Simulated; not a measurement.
# How long does PBE0 take for TiSe2?

TiSe2 has 3 atoms, and is taken here as neutral and with spin multiplicity 1. A run at the PBE0-D4/def2-TZVP level (141 basis functions) needed 2.5 s, on 4 threads of an Arm Neoverse V1, building on an earlier run.

Neighbour distances: Ti–Se 2.21 Å. Single points, run with an electronic-structure code. Settings: def2-TZVP (141 functions); no search from other starts; started from an earlier run. Hardware for each run: 4 threads of an Arm Neoverse V1.
- PBE-D4: 1.3 s; energy −5651.69458 hartree, HOMO–LUMO gap 0.53 eV
- r²SCAN-D4: 3.3 s; energy −5652.56577 hartree, HOMO–LUMO gap 0.87 eV
- PBE0-D4: 2.5 s; energy −5651.83419 hartree, HOMO–LUMO gap 2.50 eV

No ratio to PBE-D4 is drawn for r²SCAN-D4 or PBE0-D4, because of a start from an earlier run.

The PBE0-D4 run was launched with `dft run in.yaml --threads 4 --pin off --events-out ev --progress --plain --max-ram 3916MiB`.

Times are wall-clock times, each measured once on a shared host, where other jobs can slow it. The times of the program are those of a development build of December 2026. Results belong to these settings; their convergence is not shown here.
